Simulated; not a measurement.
# Timings for In3N2: PBE, CCSD(T) and more

In3N2 has 5 atoms, and is taken here as neutral and with spin multiplicity 2. A run at the CCSD(T)/def2-SVP level (106 basis functions) finished in 72 s, on 4 threads of an Arm Neoverse V1, building on an earlier run.

Neighbour distances: In–In 3.14 Å, In–N 2.37 to 2.40 Å, N–N 1.24 Å. Single points, run with an electronic-structure code. Settings: unrestricted; no search from other starts; core potential; started from an earlier run. Hardware for each run: 4 threads of an Arm Neoverse V1.
- BLYP-D4 (def2-TZVP, 212 functions): 6.5 s; energy −679.88320 hartree
- PBE-D4 (def2-TZVP, 212 functions; also forces): 6.5 s; energy −679.89253 hartree, dipole 0.58 D
- r²SCAN-D4 (def2-TZVP, 212 functions): 16 s; energy −680.13442 hartree
- B3LYP-D4 (def2-TZVP, 212 functions): 14 s; energy −680.19812 hartree
- PBE0-D4 (def2-TZVP, 212 functions): 16 s; energy −679.85487 hartree
- CCSD(T) (def2-SVP, 106 functions; 14 frozen orbitals): 72 s; energy −677.02534 hartree, correlation energy −0.59389 hartree

No ratio to PBE-D4/def2-TZVP is drawn for the higher levels, since the runs differ in settings. ⟨S²⟩ of the unrestricted determinant reaches 1.25, against 0.75 for a pure spin state. The T1 diagnostic reaches 0.048, so coupled cluster is less dependable here than usual.

The CCSD(T)/def2-SVP run was launched with `dft run in.yaml --threads 4 --pin off --events-out ev --progress --plain --max-ram 4787MiB`.

Each time is the wall time of a single run on a host shared with other jobs, which makes it rough. The program was a development build of December 2026, and later builds may differ in speed. The results hold for the settings shown, and need not be converged.
